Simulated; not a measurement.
# How long does CCSD(T) take for C2H7BO2Si?

C2H7BO2Si (SMILES CB(O)[SiH]1CO1) has 13 atoms, and is taken here as neutral and with spin multiplicity 1. A run at the CCSD(T)/def2-TZVPP level (295 basis functions) finished in 19 min, on 4 threads of an Arm Neoverse V2.

Neighbour distances include: Si–O 1.68 Å, Si–C 1.82 Å, B–Si 2.03 Å, C–O 1.45 Å. Single points, run with an electronic-structure code. Each run used 4 threads of an Arm Neoverse V2.

| Method | Basis | Energy (hartree) | Correlation energy (hartree) | HOMO–LUMO gap (eV) | Dipole (D) | Wall time | Notes |
| --- | --- | --- | --- | --- | --- | --- | --- |
| BLYP-D4 | def2-TZVPP (295 functions) | −545.30581 | – | 3.75 | – | 3.2 s |  |
| revPBE-D4 | def2-TZVPP (295 functions) | −545.25627 | – | 3.77 | – | 2.9 s |  |
| B97M-V | def2-TZVPP (295 functions) | −545.26311 | – | 4.16 | – | 13 s |  |
| r²SCAN-D4 | def2-TZVPP (295 functions) | −545.20470 | – | 4.15 | 1.96 | 7.0 s | also forces |
| BHLYP-D4 | def2-TZVPP (295 functions) | −545.23794 | – | 7.83 | – | 4.6 s |  |
| HSE06-D4 | def2-TZVPP (295 functions) | −544.93866 | – | 5.02 | – | 4.7 s |  |
| PBE0-D4 | def2-TZVPP (295 functions) | −544.95903 | – | 5.80 | – | 4.4 s |  |
| B2PLYP | def2-TZVPP (295 functions) | −545.04810 | – | – | – | 8.5 s | 10 frozen orbitals |
| MP2 | def2-QZVPP (565 functions) | −544.42888 | −1.10909 | – | – | 39 s | 10 frozen orbitals |
| RPA@PBE | def2-TZVPP (295 functions) | −544.91233 | −1.68612 | – | – | 11 s | 10 frozen orbitals |
| CCSD(T) | def2-TZVPP (295 functions) | −544.41843 | −1.11977 | – | – | 19 min | 10 frozen orbitals |

At the same numerical settings on the same kind of machine, B2PLYP/def2-TZVPP took about 2.7 times as long as BLYP-D4/def2-TZVPP, RPA@PBE/def2-TZVPP about 3.5 times and CCSD(T)/def2-TZVPP about 350 times. No ratio to BLYP-D4/def2-TZVPP is drawn for r²SCAN-D4/def2-TZVPP or MP2/def2-QZVPP, since the runs differ in settings.

The CCSD(T)/def2-TZVPP run was launched with `dft run in.yaml --threads 4 --pin off --events-out ev --progress --plain --max-ram 10444MiB`.

Times are wall-clock times, each measured once on a shared host, where other jobs can slow it. The program was a development build of December 2026, and later builds may differ in speed. Unless noted, its times include a search for a lower state from other starts. The results hold for the settings shown, and need not be converged.
